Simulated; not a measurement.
# The cost of calculations on GaAl15N16

The system is a periodic cell of composition GaAl15N16. A run at the HSE06 level (96 atoms, 1×1×1 k mesh) finished in 39 s, on one NVIDIA H100 GPU and 2 threads of an AMD EPYC 7R13 (Zen 3).

Cell: 96 atoms, space group Pm, edges of 9.352, 10.799 and 9.998 Å, angles of 90°, 10.52 Å³ per atom. Single point with forces, populations and analysis of states, run with an electronic-structure code. Settings: plane waves to 420 eV with PAW; a 1×1×1 k mesh; no spin polarisation. HSE06 took 39 s on one NVIDIA H100 GPU and 2 threads of an AMD EPYC 7R13 (Zen 3). Result: gap 5.37 eV, largest force 0.137 eV/Å.

Starting cell: 96 atoms, space group P1, edges of 9.354, 10.801 and 9.991 Å, angles of 90°, 10.51 Å³ per atom. Relaxation of the atoms and part of the cell, computed with an electronic-structure code. Further output: populations and fields on a grid. Settings: plane waves to 420 eV with PAW; a 1×1×1 shifted k mesh; no spin polarisation; symmetry off. PBEsol took 15 s on one NVIDIA H100 GPU and 2 threads of an AMD EPYC 7R13 (Zen 3). Result: relaxed volume 10.52 Å³/atom, gap 4.86 eV.

The HSE06 run was launched with `dft run in.yaml --threads 2 --pin off --max-ram 20900MiB --runs-dir r --events-out ev --progress --plain --backend cuda --devices 0, --max-vram 18GiB`.

Times are wall-clock times, each measured once on a shared host, where other jobs can slow it. Other jobs may have used the GPU too. The program was a development build of December 2026, and later builds may differ in speed. Gaps are read on the k mesh, which can miss the band edges. The results hold for the settings shown, and need not be converged.
